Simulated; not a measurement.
# What BLYP and CCSD(T) cost for GaSi3H9O3

GaSi3H9O3 (SMILES [SiH3][O][Ga]([O][SiH3])[O][SiH3]) has 16 atoms, and is taken here as neutral and with spin multiplicity 1. A run at the CCSD(T)/def2-TZVPP level (393 basis functions) needed 86 s, on one NVIDIA H100 GPU and 2 threads of an AMD EPYC 7R13 (Zen 3). Every run below took under five minutes.

Neighbour distances: Ga–O 1.76 Å, Si–O 1.64 Å, Si–H 1.48 to 1.49 Å. Single points, run with an electronic-structure code. Hardware for each run: one NVIDIA H100 GPU and 2 threads of an AMD EPYC 7R13 (Zen 3).

| Method | Basis | Energy (hartree) | Correlation energy (hartree) | HOMO–LUMO gap (eV) | Wall time | Notes |
| --- | --- | --- | --- | --- | --- | --- |
| BLYP-D4 | def2-TZVPP (393 functions) | −3024.79252 | – | 4.91 | 3.9 s |  |
| revPBE-D4 | def2-TZVPP (393 functions) | −3024.36716 | – | 5.04 | 5.5 s |  |
| B97M-V | def2-TZVPP (393 functions) | −3024.08973 | – | 5.43 | 4.5 s |  |
| r²SCAN-D4 | def2-TZVPP (393 functions) | −3024.55401 | – | 5.61 | 4.4 s | also forces |
| BHLYP-D4 | def2-TZVPP (393 functions) | −3024.65044 | – | 9.61 | 11 s |  |
| HSE06-D4 | def2-TZVPP (393 functions) | −3023.85690 | – | 6.55 | 6.5 s |  |
| PBE0-D4 | def2-TZVPP (393 functions) | −3023.88846 | – | 7.33 | 4.1 s |  |
| PBE-QIDH | def2-TZVPP (393 functions) | −3023.27151 | – | – | 9.5 s | 27 frozen orbitals |
| MP2 | def2-QZVPP (740 functions) | −3021.96299 | −1.62929 | – | 16 s | 27 frozen orbitals |
| RPA@PBE | def2-TZVPP (393 functions) | −3022.27148 | −2.14475 | – | 6.5 s | 27 frozen orbitals |
| CCSD(T) | def2-TZVPP (393 functions) | −3021.65165 | −1.39869 | – | 86 s | 27 frozen orbitals |

No ratio to BLYP-D4/def2-TZVPP is drawn for the higher levels, because of different settings or a GPU on a shared host.

The CCSD(T)/def2-TZVPP run was launched with `dft run in.yaml --threads 2 --pin off --events-out ev --progress --plain --max-ram 32768MiB --backend cuda --devices 0, --max-vram 18GiB`.

Each time is the wall time of a single run on a host shared with other jobs, which makes it rough. Other jobs may have used the GPU too. The program was a development build of December 2026, and later builds may differ in speed. Unless noted, its times include a search for a lower state from other starts. The results hold for the settings shown, and need not be converged.
